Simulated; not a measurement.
# W4Si8: results and run times by method

The system is a slab of composition W4Si8. A relaxation of the atoms at the r²SCAN level (12 atoms, 12×8×1 k mesh) finished in 6.2 min, on 2 threads of an AMD EPYC 9R45 (Zen 5). Every run below took under ten minutes.

Starting cell: 12 atoms, edges of 3.229, 3.229 and 28.403 Å, angles of 90°. Relaxation of the atoms, run with an electronic-structure code. Further output: fields on a grid. Settings: plane waves to 420 eV with PAW (an earlier set); a 12×12×1 k mesh; no spin polarisation. PBE took 29 s on 4 threads of an AMD EPYC 9R45 (Zen 5). Result: no gap.

Another structure of this composition, at the start: 12 atoms, edges of 3.211, 4.515 and 25.885 Å, angles of 90°, 90° and 110.8°. Relaxation of the atoms, computed with an electronic-structure code. Further output: fields on a grid. Settings: plane waves to 500 eV with PAW; a 12×8×1 k mesh; no spin polarisation. r²SCAN took 6.2 min on 2 threads of an AMD EPYC 9R45 (Zen 5). Result: no gap.

The r²SCAN run was launched with `dft run input.yaml --threads 2 --pin off --max-ram 5120MiB --backend cpu --events-out ev --progress --plain --runs-dir out`.

Each time is the wall time of a single run on a shared host, where other jobs can slow it. The program was a development build of December 2026, and later builds may differ in speed. Results belong to these settings; their convergence is not shown here.
